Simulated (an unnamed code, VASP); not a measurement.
The cost of calculations on MgSn30Te32

The system is a supercell of composition MgSn30Te32. A run at the HSE06 level (63 atoms, 1×1×1 shifted k mesh) finished in 17 min in VASP, with 8 MPI ranks on an Intel Xeon 6975P-C (Granite Rapids).

Cell: 63 atoms, edges of 12.569 Å, angles of 90°, 31.52 Å³ per atom. Single point with forces, stress and fields on a grid, run with VASP 6.6.1. Settings: plane waves to 400 eV with PAW (Mg, Sn_d, Te); a 1×1×1 shifted k mesh; no spin polarisation; symmetry off. HSE06 (PRECFOCK = Fast) took 17 min with 8 MPI ranks on an Intel Xeon 6975P-C (Granite Rapids). Result: no gap, pressure 0.4 GPa, largest force 0.044 eV/Å.

The time of HSE06 includes a first step with PBE, which took 98 s.

Starting cell: 63 atoms, edges of 12.569 Å, angles of 90°, 31.52 Å³ per atom. Its atoms' positions may differ from those above. Relaxation of the atoms, run with the unnamed code. Further output: populations. Settings: plane waves to 420 eV with PAW; a 1×1×1 shifted k mesh; no spin polarisation; symmetry off; PBEsol. Result: gap 0.03 eV.

Each step of the HSE06 run was launched with:
    mpirun -np 8 vasp_std > vasp.out

Times are wall-clock times, each measured once on a host shared with other jobs, which makes it rough. Gaps lie between the cell's highest filled and lowest empty level on the k mesh. The 1×1×1 mesh is coarse, and a denser one would cost more. The results hold for the settings shown, and need not be converged.
